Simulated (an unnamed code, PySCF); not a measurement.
Si2H4SF2: results and run times by method

Si2H4SF2 (SMILES F[SiH](F)S[SiH3]) has 9 atoms, and is taken here as neutral and with spin multiplicity 1. A run at the CCSD(T)/cc-pVDZ level (102 basis functions) took 38 s in the unnamed code, on 1 thread of an Arm Neoverse V2. Every run below took under a minute.

Neighbour distances: Si–S 2.10 to 2.16 Å, Si–F 1.58 to 1.59 Å, Si–H 1.47 to 1.48 Å. Single points, run with the unnamed code. Settings: cc-pVDZ (102 functions). Hardware for each run: 1 thread of an Arm Neoverse V2.

Method   Energy (hartree)  Correlation energy (hartree)  HOMO–LUMO gap (eV)  Wall time  Notes
BLYP     −1179.37929       –                             5.79                11 s
PBE      −1178.75283       –                             5.82                11 s
r²SCAN   −1179.26701       –                             6.49                22 s
HF       −1176.77683       –                             14.26               5.1 s
B3LYP    −1179.47978       –                             7.50                13 s
PBE0     −1178.85371       –                             7.97                14 s
ωB97X    −1179.37250       –                             12.42               44 s
B2PLYP   −1178.88825       –                             –                   19 s       17 frozen orbitals
MP2      −1177.47487       −0.69804                      –                   6.3 s      17 frozen orbitals
CCSD(T)  −1177.53557       −0.75874                      –                   38 s       17 frozen orbitals

At the same numerical settings on the same kind of machine, PBE0 took about 1.3 times as long as PBE, B2PLYP about 1.8 times and MP2 about 0.60 times. A ratio under one can come from fewer iterations or a quieter host. No ratio to PBE is drawn for CCSD(T), since the runs differ in settings. MP2 gives 92 % of the correlation energy of CCSD(T).

The geometry is the same as above. Single points with forces, run with PySCF 2.14.0. Hardware for each run: 1 thread of an Intel Xeon at 2.7 GHz.

Method  Basis                     Energy (hartree)  Correlation energy (hartree)  HOMO–LUMO gap (eV)  Dipole (D)  Notes
BLYP    def2-SVP (102 functions)  −1178.92351       –                             5.89                0.71
HF      def2-SVP (102 functions)  −1176.30952       –                             14.53               0.89
PBE0    def2-SVP (102 functions)  −1178.39297       –                             8.08                0.77
MP2     STO-3G (41 functions)     −1162.99617       −0.12222                      –                   –           17 frozen orbitals

The CCSD(T)/cc-pVDZ run was launched with:
    dft run run.yaml --threads 1 --pin off --max-ram 2610MiB --events-out events.jsonl --progress --plain --runs-dir runs

Each time is the wall time of a single run on a shared host, where other jobs can slow it. The times of the unnamed code are those of a development build of December 2026. Unless noted, its times include a search for a lower state from other starts. The results hold for the settings shown, and need not be converged.
